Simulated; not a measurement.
# Timings for Al2B: PBE, CCSDTQ and more

Al2B has 3 atoms, and is taken here with a charge of +1 and with spin multiplicity 3, which need not be its ground state. A run at the CCSDTQ/cc-pVDZ level (50 basis functions) took 41 s, on one NVIDIA H100 GPU and 2 threads of an AMD EPYC 7R13 (Zen 3). Every run below took under a minute.

Neighbour distances: Al–Al 2.95 Å, Al–B 2.08 Å. Single points, run with an electronic-structure code.

| Method | Basis | Energy (hartree) | Correlation energy (hartree) | Wall time | Hardware | Notes |
| --- | --- | --- | --- | --- | --- | --- |
| PBE | cc-pVTZ (98 functions) | −509.00879 | – | 3.4 s | 1 × NVIDIA H100 + 2 threads, AMD EPYC 7R13 (Zen 3) | unrestricted |
| r²SCAN | cc-pVTZ (98 functions) | −509.24056 | – | 7.0 s | 1 × NVIDIA H100 + 2 threads, AMD EPYC 7R13 (Zen 3) | unrestricted |
| HF | cc-pVTZ (98 functions) | −508.16835 | – | 17 s | 1 thread, AMD EPYC 7R13 (Zen 3) | unrestricted |
| B3LYP | cc-pVTZ (98 functions) | −509.35249 | – | 2.3 s | 1 × NVIDIA H100 + 2 threads, AMD EPYC 7R13 (Zen 3) | unrestricted |
| PBE0 | cc-pVTZ (98 functions) | −509.04754 | – | 2.6 s | 1 × NVIDIA H100 + 2 threads, AMD EPYC 7R13 (Zen 3) | unrestricted |
| ωB97M-V | cc-pVTZ (98 functions) | −509.27030 | – | 3.4 s | 1 × NVIDIA H100 + 2 threads, AMD EPYC 7R13 (Zen 3) | unrestricted |
| B2PLYP | cc-pVTZ (98 functions) | −509.04862 | – | 5.0 s | 1 × NVIDIA H100 + 2 threads, AMD EPYC 7R13 (Zen 3) | 11 frozen orbitals; unrestricted |
| RPA@PBE | cc-pVTZ (98 functions) | −508.49007 | −0.36782 | 3.3 s | 1 × NVIDIA H100 + 2 threads, AMD EPYC 7R13 (Zen 3) | 11 frozen orbitals; unrestricted |
| CCSD(T) | cc-pVTZ (98 functions) | −508.36942 | −0.22814 | 12 s | 1 × NVIDIA H100 + 2 threads, AMD EPYC 7R13 (Zen 3) | 11 frozen orbitals; restricted open-shell |
| CCSDT(Q) | cc-pVTZ (98 functions) | −508.37381 | −0.23253 | 20 s | 1 × NVIDIA H100 + 2 threads, AMD EPYC 7R13 (Zen 3) | 11 frozen orbitals; restricted open-shell |
| CCSDTQ | cc-pVDZ (50 functions) | −508.33276 | −0.20925 | 41 s | 1 × NVIDIA H100 + 2 threads, AMD EPYC 7R13 (Zen 3) | 11 frozen orbitals; restricted open-shell |
| full CI | 6-31G (35 functions) | −508.22198 | – | 9.5 s | 1 × NVIDIA H100 + 2 threads, AMD EPYC 7R13 (Zen 3) | 11 frozen orbitals; restricted open-shell |

No ratio to PBE/cc-pVTZ is drawn for the higher levels, because of different settings or searches for a lower state. ⟨S²⟩ of the unrestricted determinant reaches 2.73, against 2.00 for a pure spin state. CCSDT(Q)/cc-pVTZ lies 4.39 millihartree below CCSD(T)/cc-pVTZ. The T1 diagnostic reaches 0.096, so coupled cluster is less dependable here than usual.

The CCSDTQ/cc-pVDZ run was launched with `dft run in.yaml --threads 2 --pin off --events-out ev --progress --plain --max-ram 16896MiB --backend cuda --devices 0, --max-vram 18GiB`.

Times are wall-clock times, each measured once on a host shared with other jobs, which makes it rough. Other jobs may have used the GPU too. The times of the program are those of a development build of December 2026. Unless noted, its times include a search for a lower state from other starts. The results hold for the settings shown, and need not be converged.
